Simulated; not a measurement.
# Mg2Br2 at 3 levels of theory: results, times and hardware

Mg2Br2 has 4 atoms, and is taken here as neutral and with spin multiplicity 3, which need not be its ground state. A run at the PBE0-D4/def2-TZVP level (160 basis functions) finished in 2.2 s, on 4 threads of an Intel Xeon 6975P-C (Granite Rapids). Every run below took under ten seconds.

Neighbour distances: Mg–Br 2.54 Å, Mg–Mg 3.43 Å. Single points, run with an electronic-structure code. Settings: def2-TZVP (160 functions); unrestricted; no search from other starts. Each run used 4 threads of an Intel Xeon 6975P-C (Granite Rapids).
- PBE-D4 (started from an earlier run): 1.3 s; energy −5547.58664 hartree
- r²SCAN-D4 (started from an earlier run): 3.2 s; energy −5548.53205 hartree
- PBE0-D4: 2.2 s; energy −5547.80778 hartree

No ratio to PBE-D4 is drawn for r²SCAN-D4 or PBE0-D4, because of different settings or a start from an earlier run.

The PBE0-D4 run was launched with `dft run in.yaml --threads 4 --pin off --events-out ev --progress --plain --max-ram 3916MiB`.

Times are wall-clock times, each measured once on a host shared with other jobs, which makes it rough. The program was a development build of December 2026, and later builds may differ in speed. The results hold for the settings shown, and need not be converged.
